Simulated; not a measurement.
# Si2N3H9O at 2 levels of theory: results, times and hardware

Si2N3H9O has 15 atoms, and is taken here as neutral and with spin multiplicity 1. A geometry optimisation at the B3LYP/6-31G* level (116 basis functions) took 1.8 min, on 2 threads of an Arm Neoverse V2. Every run below took under five minutes.

Neighbour distances at the start: Si–O 1.68 Å, Si–N 1.82 Å, Si–H 1.46 Å, N–H 1.06 Å. Geometry optimisations, run with an electronic-structure code.

| Method | Basis | Energy (hartree) | Dipole (D) | Wall time | Hardware |
| --- | --- | --- | --- | --- | --- |
| B3LYP | 6-31G* (116 functions) | −824.05073 | 1.75 | 1.8 min | 2 threads, Arm Neoverse V2 |
| PBE0 | 6-31G (80 functions) | −823.33063 | 1.14 | 2.2 min | 1 thread, Arm Neoverse V1 |

No cost ratio is given, since the runs differ in hardware and settings.

The B3LYP/6-31G* run was launched with `dft run input.yaml --threads 2 --pin off --max-ram 3072MiB --backend cpu --events-out ev --progress --plain --runs-dir out`.

Each time is the wall time of a single run on a shared host, where other jobs can slow it. The program was a development build of December 2026, and later builds may differ in speed. Unless noted, its times include a search for a lower state from other starts. The results hold for the settings shown, and need not be converged.
